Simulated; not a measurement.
# The cost of calculations on SiH4O3

SiH4O3 (SMILES O[SiH](O)O) has 8 atoms, and is taken here as neutral and with spin multiplicity 3, which need not be its ground state. A run at the PBE0/def2-TZVPD level (199 basis functions) finished in 91 s, on 2 threads of an Arm Neoverse N1. Every run below took under five minutes.

Neighbour distances: Si–O 1.65 to 1.66 Å, Si–H 1.48 Å, O–H 0.96 Å. Single point, run with an electronic-structure code. Settings: def2-TZVPD (199 functions); unrestricted. PBE0 took 91 s on 2 threads of an Arm Neoverse N1. Result: energy −517.20080 hartree.

Another geometry was used too. Neighbour distances: Si–O 1.62 Å, Si–H 1.46 Å, O–H 0.95 Å. Single point, computed with an electronic-structure code. Settings: def2-SVP (80 functions); unrestricted; no search from other starts. r²SCAN-D4 took 18 s on 2 threads of an Arm Neoverse N1. Result: energy −516.99630 hartree.

The PBE0/def2-TZVPD run was launched with `dft run input.yaml --threads 2 --pin off --max-ram 4350MiB --events-out events.jsonl --progress --plain --runs-dir runs`.

Each time is the wall time of a single run on a host shared with other jobs, which makes it rough. The times of the program are those of a development build of December 2026. Unless noted, its times include a search for a lower state from other starts. Results belong to these settings; their convergence is not shown here.
